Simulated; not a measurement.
# Timings for CH3OSi: PBE, CCSD(T) and more

CH3OSi has 6 atoms, and is taken here as neutral and with spin multiplicity 2. A run at the CCSD(T)/def2-TZVPP level (146 basis functions) finished in 59 s, on 2 threads of an Arm Neoverse V1.

Neighbour distances: Si–O 1.71 Å, C–O 1.31 Å, Si–H 1.49 Å, C–H 1.12 Å. Single points, run with an electronic-structure code. Settings: def2-TZVPP (146 functions); unrestricted. Each run used 2 threads of an Arm Neoverse V1.

| Method | Energy (hartree) | Correlation energy (hartree) | Wall time | Notes |
| --- | --- | --- | --- | --- |
| PBE-D4 | −404.25973 | – | 4.0 s |  |
| r²SCAN-D4 | −404.45222 | – | 16 s |  |
| B3LYP-D4 | −404.57190 | – | 5.0 s |  |
| PBE0-D4 | −404.28791 | – | 4.6 s |  |
| ωB97M-V | −404.47672 | – | 22 s |  |
| CCSD(T) | −403.87714 | −0.51883 | 59 s | 7 frozen orbitals |

No ratio to PBE-D4 is drawn for the higher levels, because of different settings or searches for a lower state. ⟨S²⟩ of the unrestricted determinant reaches 1.14, against 0.75 for a pure spin state. The T1 diagnostic reaches 0.059, so coupled cluster is less dependable here than usual.

The CCSD(T) run was launched with `dft run in.yaml --threads 2 --pin off --events-out ev --progress --plain --max-ram 4352MiB`.

Each time is the wall time of a single run on a shared host, where other jobs can slow it. The times of the program are those of a development build of December 2026. Unless noted, its times include a search for a lower state from other starts. Results belong to these settings; their convergence is not shown here.
